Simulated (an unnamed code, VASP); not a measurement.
# Timings for ZnGa15As15Se: HSE06

The system is an interface cell of composition ZnGa15As15Se. A run at the HSE06 level (32 atoms, 4×3×1 k mesh) finished in 35 s in the unnamed code, on one NVIDIA GB200 GPU and 8 threads of an Arm Neoverse V2.

Cell: 32 atoms, edges of 4.002, 5.660 and 32.016 Å, angles of 90°. Single point with forces, populations and analysis of states, run with the unnamed code. Settings: plane waves to 420 eV with PAW; a 4×3×1 k mesh; no spin polarisation. HSE06 took 35 s on one NVIDIA GB200 GPU and 8 threads of an Arm Neoverse V2. Result: gap 1.41 eV, largest force 0.168 eV/Å.

Another structure of this composition: 32 atoms, edges of 4.002, 5.660 and 32.001 Å, angles of 90°. Single point with forces and stress, run with VASP 6.6.1. Settings: plane waves to 400 eV with PAW (As, Ga_d, Se, Zn); a 6×4×1 k mesh; no spin polarisation. PBEsol result: gap 0.42 eV, largest force 0.663 eV/Å.

The forces show that the atoms are well away from equilibrium.

The HSE06 run was launched with `dft run in.yaml --threads 8 --pin off --max-ram 118750MiB --runs-dir r --events-out ev --progress --plain --backend cuda --devices 0, --max-vram 170GiB`.

Times are wall-clock times, each measured once on a host shared with other jobs, which makes it rough. Other jobs may have used the GPU too. The unnamed code was a development build of December 2026, and later builds may differ in speed. Gaps lie between the cell's highest filled and lowest empty level on the k mesh. Results belong to these settings; their convergence is not shown here.
